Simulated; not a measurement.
# CH7AlBFOSi: results and run times by method

CH7AlBFOSi has 13 atoms, and is taken here as neutral and with spin multiplicity 1. A run at the CCSD(T)/def2-TZVPP level (306 basis functions) took 8.0 s, on one NVIDIA H100 GPU and 2 threads of an AMD EPYC 7R13 (Zen 3). Every run below took under a minute.

Neighbour distances include: Si–O 1.69 Å, Al–C 1.94 Å, Al–B 2.48 Å, C–F 1.35 Å. Single points, computed with an electronic-structure code. Each one ran with one NVIDIA H100 GPU and 2 threads of an AMD EPYC 7R13 (Zen 3).

| Method | Basis | Energy (hartree) | Correlation energy (hartree) | HOMO–LUMO gap (eV) | Dipole (D) | Wall time | Notes |
| --- | --- | --- | --- | --- | --- | --- | --- |
| PBE-D4 | def2-TZVPP (306 functions) | −773.67984 | – | 4.18 | 2.33 | 10 s | also forces |
| r²SCAN-D4 | def2-TZVPP (306 functions) | −774.06575 | – | 4.79 | 2.28 | 7.5 s | also forces |
| B3LYP-D4 | def2-TZVPP (306 functions) | −774.30963 | – | 5.96 | 2.18 | 6.0 s | also forces |
| PBE0-D4 | def2-TZVPP (306 functions) | −773.74323 | – | 6.35 | – | 7.0 s |  |
| ωB97X-V | def2-TZVPP (306 functions) | −774.08006 | – | 10.62 | – | 9.5 s |  |
| B2PLYP | def2-TZVPP (306 functions) | −773.83096 | – | – | – | 4.6 s | 14 frozen orbitals |
| MP2 | def2-QZVPP (578 functions) | −772.93137 | −1.04383 | – | – | 7.5 s | 14 frozen orbitals |
| CCSD(T) | def2-TZVPP (306 functions) | −772.91792 | −1.05790 | – | – | 8.0 s | 14 frozen orbitals |

No ratio to PBE-D4/def2-TZVPP is drawn for the higher levels, because of different settings or a GPU on a shared host. A busy host probably lengthened several of these runs.

The CCSD(T)/def2-TZVPP run was launched with `dft run in.yaml --threads 2 --pin off --events-out ev --progress --plain --max-ram 32768MiB --backend cuda --devices 0, --max-vram 18GiB`.

Times are wall-clock times, each measured once on a shared host, where other jobs can slow it. Other jobs may have used the GPU too. The times of the program are those of a development build of December 2026. Unless noted, its times include a search for a lower state from other starts. The results hold for the settings shown, and need not be converged.
